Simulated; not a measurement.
# Timings for C4H8AlF3O: PBE, CCSD(T) and more

C4H8AlF3O has 17 atoms, and is taken here as neutral and with spin multiplicity 1. A run at the CCSD(T)/def2-SVP level (170 basis functions) finished in 1.8 min, on 4 threads of an Arm Neoverse V2, building on an earlier run. Every run below took under five minutes.

Neighbour distances include: Al–F 1.68 to 1.69 Å, Al–O 1.93 Å, C–O 1.46 Å, C–C 1.53 to 1.56 Å. Single points, computed with an electronic-structure code. Settings: no search from other starts. Hardware for each run: 4 threads of an Arm Neoverse V2.

| Method | Basis | Energy (hartree) | Correlation energy (hartree) | HOMO–LUMO gap (eV) | Dipole (D) | Wall time | Notes |
| --- | --- | --- | --- | --- | --- | --- | --- |
| LDA | def2-TZVP (333 functions) | −769.97054 | – | 7.13 | – | 2.9 s | started from an earlier run |
| PBE-D4 | def2-TZVP (333 functions) | −774.21906 | – | 7.29 | 6.08 | 6.0 s | started from an earlier run; also forces |
| r²SCAN-D4 | def2-TZVP (333 functions) | −774.65329 | – | 8.16 | – | 11 s | started from an earlier run |
| HF | 6-31G (101 functions) | −771.29787 | – | 17.22 | – | 0.70 s |  |
| BHLYP-D4 | def2-TZVP (333 functions) | −774.70523 | – | 12.29 | – | 9.0 s | started from an earlier run |
| PBE0-D4 | def2-TZVP (333 functions) | −774.26462 | – | 9.91 | – | 8.5 s | started from an earlier run |
| ωB97X-V | def2-TZVP (333 functions) | −774.72377 | – | 14.39 | – | 19 s | started from an earlier run |
| MP2 | def2-TZVP (333 functions) | −773.46023 | −1.72960 | – | – | 11 s | 13 frozen orbitals; started from an earlier run |
| RPA@PBE | def2-TZVP (333 functions) | −774.31251 | −2.68470 | – | – | 17 s | 13 frozen orbitals; started from an earlier run |
| CCSD(T) | def2-SVP (170 functions) | −772.46179 | −1.45646 | – | – | 1.8 min | 13 frozen orbitals; started from an earlier run |

No ratio to PBE-D4/def2-TZVP is drawn for the higher levels, since the runs differ in settings.

The CCSD(T)/def2-SVP run was launched with `dft run in.yaml --threads 4 --pin off --events-out ev --progress --plain --max-ram 4787MiB`.

Times are wall-clock times, each measured once on a host shared with other jobs, which makes it rough. The program was a development build of December 2026, and later builds may differ in speed. The results hold for the settings shown, and need not be converged.
